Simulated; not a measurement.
# What HF and r²SCAN cost for AlSiNH4ClF

AlSiNH4ClF (SMILES [F][AlH-]([Cl])[NH+]=[SiH2]) has 9 atoms, and is taken here as neutral and with spin multiplicity 1. A run at the r²SCAN-D4/def2-SVP level (102 basis functions) took 1.8 s, on 2 threads of an Intel Xeon Platinum 8259CL (Cascade Lake). Every run below took under ten seconds.

Neighbour distances include: Al–Cl 2.04 Å, Al–F 1.70 Å, Si–N 1.65 Å, Al–N 2.03 Å. Single points, computed with an electronic-structure code. Hardware for each run: 2 threads of an Intel Xeon Platinum 8259CL (Cascade Lake).

| Method | Basis | Energy (hartree) | Wall time | Notes |
| --- | --- | --- | --- | --- |
| r²SCAN-D4 | def2-SVP (102 functions) | −1148.67346 | 1.8 s | no search from other starts |
| HF | STO-3G (41 functions) | −1133.38914 | 0.26 s |  |

No cost ratio is given, since the runs differ in settings.

The r²SCAN-D4/def2-SVP run was launched with `dft run input.yaml --threads 2 --pin off --max-ram 4350MiB --events-out events.jsonl --progress --plain --runs-dir runs`.

Times are wall-clock times, each measured once on a shared host, where other jobs can slow it. The program was a development build of December 2026, and later builds may differ in speed. Unless noted, its times include a search for a lower state from other starts. Results belong to these settings; their convergence is not shown here.
